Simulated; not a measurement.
# What r²SCAN and CCSD(T) cost for C2H9InN

C2H9InN (SMILES [CH3][In]([CH3])[NH3+]) has 13 atoms, and is taken here with a charge of +1 and with spin multiplicity 1. A run at the CCSD(T)/def2-SVP level (113 basis functions) took 16 s, on 2 threads of an Arm Neoverse V1. Every run below took under a minute.

Neighbour distances: In–N 2.44 Å, In–C 2.16 Å, N–H 1.03 Å, C–H 1.10 to 1.11 Å. Single points, run with an electronic-structure code. Settings: core potential. Hardware for each run: 2 threads of an Arm Neoverse V1.
- PBE0 (def2-TZVPD, 248 functions; also forces): 9.6 s; energy −326.19447 hartree, HOMO–LUMO gap 6.57 eV
- MP2 (def2-TZVPP, 269 functions; 7 frozen orbitals): 6.9 s; energy −325.36903 hartree, correlation energy −0.86812 hartree
- CCSD(T) (def2-SVP, 113 functions; 7 frozen orbitals): 16 s; energy −324.97108 hartree, correlation energy −0.63184 hartree

No ratio to PBE0/def2-TZVPD is drawn for MP2/def2-TZVPP or CCSD(T)/def2-SVP, since the runs differ in settings.

Another geometry was used too. Neighbour distances: In–N 2.49 Å, In–C 2.26 Å, N–H 1.02 Å, C–H 1.09 Å. Single point, computed with an electronic-structure code. Settings: def2-SVP (113 functions); no search from other starts; core potential. r²SCAN-D4 took 2.4 s on 2 threads of an Arm Neoverse V1. Result: energy −326.17580 hartree.

The CCSD(T)/def2-SVP run was launched with `dft run input.yaml --threads 2 --pin off --max-ram 4350MiB --events-out events.jsonl --progress --plain --runs-dir runs`.

Each time is the wall time of a single run on a shared host, where other jobs can slow it. The program was a development build of December 2026, and later builds may differ in speed. Unless noted, its times include a search for a lower state from other starts. Results belong to these settings; their convergence is not shown here.
